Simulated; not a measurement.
C2HSi at 11 levels of theory: results, times and hardware

C2HSi has 4 atoms, and is taken here with a charge of +1 and with spin multiplicity 3, which need not be its ground state. A run at the CCSD(T)/def2-QZVPP level (214 basis functions) needed 4.1 min, on 4 threads of an Arm Neoverse V1.

Neighbour distances: Si–C 1.80 Å, C–C 1.22 Å, C–H 1.07 Å. Single points, computed with an electronic-structure code.

Method            Basis                       Energy (hartree)  Correlation energy (hartree)  Wall time  Hardware                                            Notes
PBE               cc-pVDZ (51 functions)      −365.53833        –                             7.5 s      1 thread, Arm Neoverse V1                           unrestricted
r²SCAN            cc-pVDZ (51 functions)      −365.71221        –                             15 s       1 thread, Arm Neoverse V1                           unrestricted
HF                cc-pVDZ (51 functions)      −364.79347        –                             2.1 s      1 thread, Arm Neoverse V1                           unrestricted
B3LYP             cc-pVDZ (51 functions)      −365.80088        –                             9.0 s      1 thread, Arm Neoverse V1                           unrestricted
PBE0              cc-pVDZ (51 functions)      −365.56480        –                             2.5 s      1 thread, Arm Neoverse V1                           unrestricted
ωB97M-V           cc-pVDZ (51 functions)      −365.73270        –                             9.5 s      1 thread, Arm Neoverse V1                           unrestricted
B2PLYP            cc-pVDZ (51 functions)      −365.58339        –                             6.5 s      1 thread, Arm Neoverse V1                           7 frozen orbitals; unrestricted
RPA@PBE           cc-pVDZ (51 functions)      −365.24437        −0.48294                      11 s       1 thread, Arm Neoverse V1                           7 frozen orbitals; unrestricted
SC-NEVPT2(10,10)  cc-pVDZ (51 functions)      −365.06513        –                             32 s       1 thread, Arm Neoverse V1                           frozen core; restricted open-shell
CCSD(T)           cc-pVDZ (51 functions)      −365.10903        −0.31556                      11 s       1 thread, Arm Neoverse V1                           7 frozen orbitals; unrestricted
CCSD(T)           def2-TZVPP (118 functions)  −365.19643        −0.37307                      17 s       1 × NVIDIA H100 + 2 threads, AMD EPYC 7R13 (Zen 3)  7 frozen orbitals; unrestricted
CCSD(T)           def2-QZVPP (214 functions)  −365.22689        −0.39242                      4.1 min    4 threads, Arm Neoverse V1                          7 frozen orbitals; unrestricted
CCSDT(Q)          cc-pVDZ (51 functions)      −365.11192        −0.31845                      70 s       1 thread, Arm Neoverse V1                           7 frozen orbitals; unrestricted

No ratio to PBE/cc-pVDZ is drawn for the higher levels, because of different hardware or settings or searches for a lower state. CCSDT(Q)/cc-pVDZ lies 2.89 millihartree below CCSD(T)/cc-pVDZ.

The CCSD(T)/def2-QZVPP run was launched with:
    dft run in.yaml --threads 4 --pin off --events-out ev --progress --plain --max-ram 9574MiB

Times are wall-clock times, each measured once on a shared host, where other jobs can slow it. Other jobs may have used the GPU too. The program was a development build of December 2026, and later builds may differ in speed. Unless noted, its times include a search for a lower state from other starts. Results belong to these settings; their convergence is not shown here.
